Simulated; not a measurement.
What RPBE and B3LYP5 cost for C4H9FOSi

C4H9FOSi (SMILES CC(C)(C)O[Si]F) has 16 atoms, and is taken here as neutral and with spin multiplicity 3, which need not be its ground state. A run at the B3LYP5/def2-TZVP level (277 basis functions) needed 11 s, on 4 threads of an Arm Neoverse V2. Every run below took under a minute.

Neighbour distances include: Si–F 1.50 Å, Si–O 1.49 Å, C–O 1.32 Å, C–C 1.40 Å. The geometry need not be a minimum. Single point with forces, computed with an electronic-structure code. Settings: def2-TZVP (277 functions); unrestricted. B3LYP5 took 11 s on 4 threads of an Arm Neoverse V2. Result: energy −622.17473 hartree, dipole 1.54 D.

Another geometry was used too. Neighbour distances include: Si–F 1.78 Å, Si–O 1.58 Å, C–O 1.43 Å, C–C 1.32 to 1.57 Å. The geometry need not be a minimum. Single point with forces, computed with an electronic-structure code. Settings: 6-31G (85 functions); restricted open-shell; density fitting. RPBE took 4.2 s on 4 threads of an Arm Neoverse V2. Result: energy −622.00403 hartree, dipole 1.29 D.

The B3LYP5/def2-TZVP run was launched with:
    dft run in.yaml --threads 4 --pin off --events-out ev --progress --plain --max-ram 11315MiB

Times are wall-clock times, each measured once on a host shared with other jobs, which makes it rough. The times of the program are those of a development build of December 2026. Unless noted, its times include a search for a lower state from other starts. The results hold for the settings shown, and need not be converged.
